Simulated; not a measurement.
What LDA and CCSD(T) cost for C12H26

C12H26 (SMILES CCCCCCCCCCCC) has 38 atoms, and is taken here as neutral and with spin multiplicity 1. A run at the CCSD(T)/def2-TZVPP level (736 basis functions) needed 6.1 min, on one NVIDIA H100 GPU and 11 threads of an AMD EPYC 7R13 (Zen 3).

Neighbour distances: C–C 1.52 to 1.53 Å, C–H 1.09 to 1.10 Å. Single points, run with an electronic-structure code. Hardware for each run: one NVIDIA H100 GPU and 11 threads of an AMD EPYC 7R13 (Zen 3).

Method     Basis                        Energy (hartree)  Correlation energy (hartree)  HOMO–LUMO gap (eV)  Dipole (D)  Wall time  Notes
LDA        def2-TZVPP (736 functions)   −468.61194        –                             7.08                –           3.7 s
revPBE-D4  def2-TZVPP (736 functions)   −473.06135        –                             7.44                –           3.5 s
B97M-V     def2-TZVPP (736 functions)   −473.14675        –                             7.83                –           6.5 s
r²SCAN-D4  def2-TZVPP (736 functions)   −472.82795        –                             8.18                0.14        6.0 s      also forces
HSE06-D4   def2-TZVPP (736 functions)   −472.52798        –                             8.71                –           4.4 s
PBE0-D4    def2-TZVPP (736 functions)   −472.56111        –                             9.48                –           3.1 s
ωB97X-V    def2-TZVPP (736 functions)   −473.00447        –                             13.73               –           4.8 s
PBE-QIDH   def2-TZVPP (736 functions)   −472.47942        –                             –                   –           5.5 s      12 frozen orbitals
MP2        def2-QZVPP (1464 functions)  −472.00572        −2.24946                      –                   –           29 s       12 frozen orbitals
RPA@PBE    def2-TZVPP (736 functions)   −473.19554        −3.57274                      –                   –           7.0 s      12 frozen orbitals
CCSD(T)    def2-TZVPP (736 functions)   −472.07497        −2.34075                      –                   –           6.1 min    12 frozen orbitals

No ratio to LDA/def2-TZVPP is drawn for the higher levels, because of different settings or a GPU on a shared host.

The CCSD(T)/def2-TZVPP run was launched with:
    dft run in.yaml --threads 11 --pin off --events-out ev --progress --plain --max-ram 174080MiB --backend cuda --devices 0, --max-vram 75GiB

Times are wall-clock times, each measured once on a host shared with other jobs, which makes it rough. The times of the program are those of a development build of December 2026. Unless noted, its times include a search for a lower state from other starts. The results hold for the settings shown, and need not be converged.
